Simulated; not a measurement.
# What PBE and CCSD(T) cost for CH5MgSi

CH5MgSi has 8 atoms, and is taken here with a charge of −1 and with spin multiplicity 1. A run at the CCSD(T)/def2-TZVPPD level (205 basis functions) finished in 78 s, on 2 threads of an Arm Neoverse V2.

Neighbour distances include: Mg–Si 2.58 Å, Si–C 1.95 Å, Mg–C 2.09 Å, Si–H 1.60 Å. Single points, computed with an electronic-structure code. Settings: def2-TZVPPD (205 functions). Hardware for each run: 2 threads of an Arm Neoverse V2.

| Method | Energy (hartree) | Correlation energy (hartree) | HOMO–LUMO gap (eV) | Wall time | Notes |
| --- | --- | --- | --- | --- | --- |
| PBE-D4 | −530.36414 | – | – | 2.6 s |  |
| r²SCAN-D4 | −530.61421 | – | – | 4.8 s |  |
| B3LYP-D4 | −530.75459 | – | – | 3.5 s |  |
| PBE0-D4 | −530.41663 | – | 3.49 | 3.2 s |  |
| ωB97M-V | −530.62673 | – | – | 13 s |  |
| CCSD(T) | −529.89626 | −0.60312 | – | 78 s | 7 frozen orbitals |

At the same numerical settings on the same kind of machine, r²SCAN-D4 took about 1.8 times as long as PBE-D4, ωB97M-V about 4.8 times and CCSD(T) about 30 times.

The CCSD(T) run was launched with `dft run in.yaml --threads 2 --pin off --events-out ev --progress --plain --max-ram 4352MiB`.

Each time is the wall time of a single run on a host shared with other jobs, which makes it rough. The program was a development build of December 2026, and later builds may differ in speed. Unless noted, its times include a search for a lower state from other starts. Results belong to these settings; their convergence is not shown here.
